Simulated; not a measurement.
# How long does r²SCAN take for Ti6BGe2?

The system is a crystal of composition Ti6BGe2. A run at the r²SCAN level (9 atoms, 6×6×10 k mesh) needed 2.4 min, on 2 threads of an Arm Neoverse N1.

Cell: 9 atoms, space group P-62m, edges of 6.815, 6.815 and 3.354 Å, angles of 90°, 90° and 120°, 14.99 Å³ per atom. Single points with forces and stress, run with an electronic-structure code. Settings: no spin polarisation.
- PBE (plane waves to 420 eV with PAW; 3×3×6 mesh): 11 s on 1 thread of an Arm Neoverse V1; no gap, pressure 1.4 GPa, largest force 0.075 eV/Å
- r²SCAN (plane waves to 500 eV with PAW; 6×6×10 mesh; also Bader charges and fields on a grid): 2.4 min on 2 threads of an Arm Neoverse N1; no gap, pressure −0.2 GPa, largest force 0.011 eV/Å

No cost ratio is given, since the runs differ in hardware and settings.

The r²SCAN run was launched with `dft run input.yaml --threads 2 --pin off --max-ram 4096MiB --backend cpu --events-out ev --progress --plain --runs-dir out`.

Each time is the wall time of a single run on a host shared with other jobs, which makes it rough. The times of the program are those of a development build of December 2026. The results hold for the settings shown, and need not be converged.
